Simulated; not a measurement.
# How long does r²SCAN take for CLiMgN?

CLiMgN (SMILES [Li][Mg][C]#N) has 4 atoms, and is taken here as neutral and with spin multiplicity 1. A run at the r²SCAN-D4/def2-SVP level (55 basis functions) finished in 2.2 s, on 1 thread of an Intel Xeon at 2.5 GHz (Skylake/Cascade Lake). Every run below took under ten seconds.

Neighbour distances: Mg–C 2.18 Å, Li–Mg 2.55 Å, C–N 1.16 Å. Single points, computed with an electronic-structure code. Hardware for each run: 1 thread of an Intel Xeon at 2.5 GHz (Skylake/Cascade Lake).
- r²SCAN-D4 (def2-SVP, 55 functions; no search from other starts): 2.2 s; energy −300.20227 hartree
- HF (STO-3G, 24 functions): 0.32 s; energy −295.64791 hartree

No ratio is drawn from the two times, since the runs differ in settings.

The r²SCAN-D4/def2-SVP run was launched with `dft run input.yaml --threads 1 --pin off --max-ram 2610MiB --events-out events.jsonl --progress --plain --runs-dir runs`.

Times are wall-clock times, each measured once on a shared host, where other jobs can slow it. The program was a development build of December 2026, and later builds may differ in speed. Unless noted, its times include a search for a lower state from other starts. Results belong to these settings; their convergence is not shown here.
